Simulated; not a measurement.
# The cost of calculations on Si3H7

Si3H7 has 10 atoms, and is taken here with a charge of +1 and with spin multiplicity 1. A run at the CCSD(T)/def2-TZVPP level (224 basis functions) needed 48 s, on 2 threads of an Arm Neoverse V2.

Neighbour distances: Si–Si 2.20 to 2.36 Å, Si–H 1.47 to 1.73 Å. Single points, computed with an electronic-structure code. Settings: def2-TZVPP (224 functions). Each one ran with 2 threads of an Arm Neoverse V2.

| Method | Energy (hartree) | Correlation energy (hartree) | HOMO–LUMO gap (eV) | Wall time | Notes |
| --- | --- | --- | --- | --- | --- |
| PBE-D4 | −871.93089 | – | – | 2.5 s |  |
| r²SCAN-D4 | −872.30195 | – | – | 4.8 s |  |
| B3LYP-D4 | −872.46655 | – | – | 3.2 s |  |
| PBE0-D4 | −872.01965 | – | 5.85 | 3.6 s |  |
| ωB97M-V | −872.29624 | – | – | 11 s |  |
| CCSD(T) | −871.03520 | −0.43591 | – | 48 s | 15 frozen orbitals |

At the same numerical settings on the same kind of machine, r²SCAN-D4 took about 2.0 times as long as PBE-D4, ωB97M-V about 4.3 times and CCSD(T) about 20 times.

The CCSD(T) run was launched with `dft run in.yaml --threads 2 --pin off --events-out ev --progress --plain --max-ram 4352MiB`.

Times are wall-clock times, each measured once on a shared host, where other jobs can slow it. The times of the program are those of a development build of December 2026. Unless noted, its times include a search for a lower state from other starts. The results hold for the settings shown, and need not be converged.
